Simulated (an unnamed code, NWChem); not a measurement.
# CH5FGeSe: results and run times by method

CH5FGeSe (SMILES [CH3][GeH]([F])[SeH]) has 9 atoms, and is taken here as neutral and with spin multiplicity 1. A run at the CCSD(T)/def2-TZVPP level (228 basis functions) took 4.0 min in the unnamed code, on 4 threads of an Arm Neoverse V1.

Neighbour distances include: Ge–Se 2.34 Å, Ge–F 1.75 Å, Ge–C 1.93 Å, Se–H 1.47 Å. Single points, run with the unnamed code. Each run used 4 threads of an Arm Neoverse V1.

| Method | Basis | Energy (hartree) | Correlation energy (hartree) | HOMO–LUMO gap (eV) | Dipole (D) | Wall time | Notes |
| --- | --- | --- | --- | --- | --- | --- | --- |
| LDA | def2-TZVPP (228 functions) | −4612.03853 | – | 4.97 | – | 1.4 s |  |
| revPBE-D4 | def2-TZVPP (228 functions) | −4619.26244 | – | 5.08 | – | 2.3 s |  |
| B97M-V | def2-TZVPP (228 functions) | −4618.79214 | – | 5.67 | – | 12 s |  |
| r²SCAN-D4 | def2-TZVPP (228 functions) | −4619.56923 | – | 5.61 | 2.53 | 6.0 s | also forces |
| CAM-B3LYP-D4 | def2-TZVPP (228 functions) | −4619.85616 | – | 9.44 | – | 4.2 s |  |
| HSE06-D4 | def2-TZVPP (228 functions) | −4618.96302 | – | 6.37 | – | 3.9 s |  |
| PBE0-D4 | def2-TZVPP (228 functions) | −4618.96651 | – | 7.14 | – | 3.9 s |  |
| B2PLYP | def2-TZVPP (228 functions) | −4618.81336 | – | – | – | 6.0 s | 20 frozen orbitals |
| MP2 | aug-pcseg-2 (325 functions) | −4616.44396 | −0.85199 | – | – | 36 s | 20 frozen orbitals; also forces |
| RPA@PBE | def2-TZVPP (228 functions) | −4616.99261 | −1.49407 | – | – | 6.0 s | 20 frozen orbitals |
| CCSD(T) | def2-TZVPP (228 functions) | −4616.58597 | −1.01628 | – | – | 4.0 min | 20 frozen orbitals |

With matching settings and hardware, B2PLYP/def2-TZVPP took about 4.3 times as long as LDA/def2-TZVPP, RPA@PBE/def2-TZVPP about 4.3 times and CCSD(T)/def2-TZVPP about 170 times. No ratio to LDA/def2-TZVPP is drawn for r²SCAN-D4/def2-TZVPP or MP2/aug-pcseg-2, since the runs differ in settings.

Neighbour distances include: Ge–Se 2.34 Å, Ge–F 1.75 Å, Ge–C 1.93 Å, Se–H 1.47 Å. Single points with forces, run with NWChem 7.3.0. Each run used 1 thread of an Intel Xeon Platinum 8488C (Sapphire Rapids).

| Method | Basis | Energy (hartree) | HOMO–LUMO gap (eV) | Dipole (D) | Notes |
| --- | --- | --- | --- | --- | --- |
| SVWN5 | def2-SVPD (162 functions) | −4611.35127 | – | 2.60 |  |
| B3LYP | 6-31G* (110 functions) | −4619.08764 | 6.68 | 2.62 | Cartesian functions |

The CCSD(T)/def2-TZVPP run was launched with `dft run in.yaml --threads 4 --pin off --events-out ev --progress --plain --max-ram 10444MiB`.

Each time is the wall time of a single run on a host shared with other jobs, which makes it rough. The unnamed code was a development build of December 2026, and later builds may differ in speed. Unless noted, its times include a search for a lower state from other starts. The results hold for the settings shown, and need not be converged.
